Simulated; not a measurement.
# CHGeP: results and run times by method

CHGeP has 4 atoms, and is taken here as neutral and with spin multiplicity 1. A run at the CCSDTQ/cc-pVDZ level (64 basis functions) finished in 79 s, on one NVIDIA H100 GPU and 2 threads of an AMD EPYC 7R13 (Zen 3).

Neighbour distances: Ge–C 1.78 Å, C–P 1.64 Å, P–H 1.44 Å. Single points, computed with an electronic-structure code.

| Method | Basis | Energy (hartree) | Correlation energy (hartree) | Wall time | Hardware | Notes |
| --- | --- | --- | --- | --- | --- | --- |
| BLYP | cc-pVTZ (121 functions) | −2457.08631 | – | 6.5 s | 1 thread, AMD EPYC 7R13 (Zen 3) | unrestricted |
| PBE | cc-pVTZ (121 functions) | −2456.50928 | – | 6.5 s | 1 thread, AMD EPYC 7R13 (Zen 3) | unrestricted |
| r²SCAN | cc-pVTZ (121 functions) | −2456.96446 | – | 24 s | 1 thread, AMD EPYC 7R13 (Zen 3) | unrestricted |
| HF | cc-pVTZ (121 functions) | −2454.52411 | – | 37 s | 1 thread, AMD EPYC 7R13 (Zen 3) | unrestricted |
| B3LYP | cc-pVTZ (121 functions) | −2457.09459 | – | 7.5 s | 1 thread, AMD EPYC 7R13 (Zen 3) | unrestricted |
| PBE0 | cc-pVTZ (121 functions) | −2456.58235 | – | 9.5 s | 1 thread, AMD EPYC 7R13 (Zen 3) | unrestricted |
| ωB97M-V | cc-pVTZ (121 functions) | −2456.87697 | – | 51 s | 1 thread, AMD EPYC 7R13 (Zen 3) | unrestricted |
| B2PLYP | cc-pVTZ (121 functions) | −2456.46207 | – | 23 s | 1 thread, AMD EPYC 7R13 (Zen 3) | 20 frozen orbitals; unrestricted |
| RPA@PBE | cc-pVTZ (121 functions) | −2455.12933 | −0.66066 | 11 s | 1 thread, AMD EPYC 7R13 (Zen 3) | 20 frozen orbitals; unrestricted |
| CCSD(T) | cc-pVTZ (121 functions) | −2454.94875 | −0.43101 | 21 s | 1 × NVIDIA H100 + 2 threads, AMD EPYC 7R13 (Zen 3) | 20 frozen orbitals; unrestricted |
| CCSDT(Q) | cc-pVTZ (121 functions) | −2454.95412 | −0.43638 | 54 s | 1 × NVIDIA H100 + 2 threads, AMD EPYC 7R13 (Zen 3) | 20 frozen orbitals; unrestricted |
| CCSDTQ | cc-pVDZ (64 functions) | −2454.78676 | −0.36939 | 79 s | 1 × NVIDIA H100 + 2 threads, AMD EPYC 7R13 (Zen 3) | 20 frozen orbitals |

No ratio to PBE/cc-pVTZ is drawn for the higher levels, because of different hardware or settings or searches for a lower state. Some correlated runs don't start from the lowest Hartree–Fock determinant. ⟨S²⟩ of the unrestricted determinant reaches 0.87, against 0.00 for a pure spin state. CCSDT(Q)/cc-pVTZ lies 5.37 millihartree below CCSD(T)/cc-pVTZ. The T1 diagnostic reaches 0.091, so coupled cluster is less dependable here than usual. A busy host probably lengthened the run of CCSD(T)/cc-pVTZ.

The CCSDTQ/cc-pVDZ run was launched with `dft run in.yaml --threads 2 --pin off --events-out ev --progress --plain --max-ram 24576MiB --backend cuda --devices 0, --max-vram 18GiB`.

Times are wall-clock times, each measured once on a host shared with other jobs, which makes it rough. Other jobs may have used the GPU too. The times of the program are those of a development build of December 2026. Unless noted, its times include a search for a lower state from other starts. Results belong to these settings; their convergence is not shown here.
